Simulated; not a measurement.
What HF and r²SCAN cost for CBClO

CBClO (SMILES O=[B-]=[C+]Cl) has 4 atoms, and is taken here as neutral and with spin multiplicity 1. A run at the r²SCAN-D4/def2-SVP level (60 basis functions) took 0.79 s, on 2 threads of an Arm Neoverse V1.

Neighbour distances: C–Cl 1.63 Å, B–O 1.20 Å, B–C 1.53 Å. Single points, run with an electronic-structure code. Hardware for each run: 2 threads of an Arm Neoverse V1.

Method     Basis                    Energy (hartree)  Wall time  Notes
r²SCAN-D4  def2-SVP (60 functions)  −597.92812        0.79 s     no search from other starts
HF         STO-3G (24 functions)    −590.07871        0.08 s

No ratio is drawn from the two times, since the runs differ in settings.

The r²SCAN-D4/def2-SVP run was launched with:
    dft run input.yaml --threads 2 --pin off --max-ram 4350MiB --events-out events.jsonl --progress --plain --runs-dir runs

Each time is the wall time of a single run on a shared host, where other jobs can slow it. The program was a development build of December 2026, and later builds may differ in speed. Unless noted, its times include a search for a lower state from other starts. Results belong to these settings; their convergence is not shown here.
